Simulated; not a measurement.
# How long does r²SCAN take for KBNH3?

KBNH3 has 6 atoms, and is taken here as neutral and with spin multiplicity 1. A run at the r²SCAN-D4/def2-SVP level (67 basis functions) took 2.3 s, on 1 thread of an Arm Neoverse V1. Every run below took under ten seconds.

Neighbour distances: B–N 1.24 Å, K–H 1.80 Å, N–H 0.99 Å, B–H 1.14 Å. No bond of normal length joins BNH2 and KH, which come within 4.00 Å. Single points, computed with an electronic-structure code. Hardware for each run: 1 thread of an Arm Neoverse V1.
- r²SCAN-D4 (def2-SVP, 67 functions; no search from other starts): 2.3 s; energy −681.02311 hartree
- HF (STO-3G, 26 functions): 0.14 s; energy −672.81075 hartree

No ratio is drawn from the two times, since the runs differ in settings.

The r²SCAN-D4/def2-SVP run was launched with `dft run input.yaml --threads 1 --pin off --max-ram 2610MiB --events-out events.jsonl --progress --plain --runs-dir runs`.

Times are wall-clock times, each measured once on a shared host, where other jobs can slow it. The program was a development build of December 2026, and later builds may differ in speed. Unless noted, its times include a search for a lower state from other starts. Results belong to these settings; their convergence is not shown here.
